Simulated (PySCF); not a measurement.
C2H11NSi2 at 2 levels of theory: results, times and hardware

C2H11NSi2 (SMILES CCN([SiH3])[SiH3]) has 16 atoms, and is taken here as neutral and with spin multiplicity 1. An NMR calculation at the PBE0/pcSseg-1 level (154 basis functions) needed 44 s in PySCF, on 1 thread of an AMD EPYC.

Neighbour distances include: Si–N 1.74 Å, C–N 1.45 Å, C–C 1.52 Å, Si–H 1.46 to 1.47 Å. NMR calculations, computed with PySCF 2.14.0 (with in-house routines). Settings: pcSseg-1 (154 functions); density fitting.

Method  Mean C shielding (ppm)  Mean H shielding (ppm)  HOMO–LUMO gap (eV)  Wall time  Hardware                                       Notes
KT3     148.3                   28.29                   5.20                19 s       1 thread, Intel Xeon 6975P-C (Granite Rapids)  also field gradients
PBE0    151.8                   28.23                   7.22                44 s       1 thread, AMD EPYC

No ratio is drawn from the two times, since the runs differ in hardware and settings.

Times are wall-clock times, each measured once on a shared host, where other jobs can slow it. The results hold for the settings shown, and need not be converged.
